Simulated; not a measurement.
# The cost of calculations on C4H5N3O

C4H5N3O (SMILES Nc1c[nH]nc1C=O) has 13 atoms, and is taken here as neutral and with spin multiplicity 1. A run at the CCSD(T)/def2-SVP level (137 basis functions) took 76 s, on 2 threads of an Arm Neoverse V1. Every run below took under five minutes.

Neighbour distances include: C–O 1.22 Å, N–N 1.32 Å, C–N 1.35 to 1.38 Å, C–C 1.39 to 1.45 Å. Single points, computed with an electronic-structure code. Each run used 2 threads of an Arm Neoverse V1.

| Method | Basis | Energy (hartree) | Correlation energy (hartree) | Wall time | Notes |
| --- | --- | --- | --- | --- | --- |
| MP2 | def2-TZVPP (318 functions) | −394.17726 | −1.47376 | 20 s | 8 frozen orbitals |
| CCSD(T) | def2-SVP (137 functions) | −393.52809 | −1.27542 | 76 s | 8 frozen orbitals |

No cost ratio is given, since the runs differ in settings.

Another geometry was used too. Neighbour distances include: C–O 1.22 Å, N–N 1.31 Å, C–N 1.34 to 1.36 Å, C–C 1.38 to 1.44 Å. Single point, run with an electronic-structure code. Settings: def2-SVP (137 functions); no search from other starts. r²SCAN-D4 took 1.9 s on 4 threads of an Arm Neoverse V1. Result: energy −394.38835 hartree.

The CCSD(T)/def2-SVP run was launched with `dft run input.yaml --threads 2 --pin off --max-ram 5220MiB --events-out events.jsonl --progress --plain --runs-dir runs`.

Each time is the wall time of a single run on a shared host, where other jobs can slow it. The times of the program are those of a development build of December 2026. Unless noted, its times include a search for a lower state from other starts. Results belong to these settings; their convergence is not shown here.
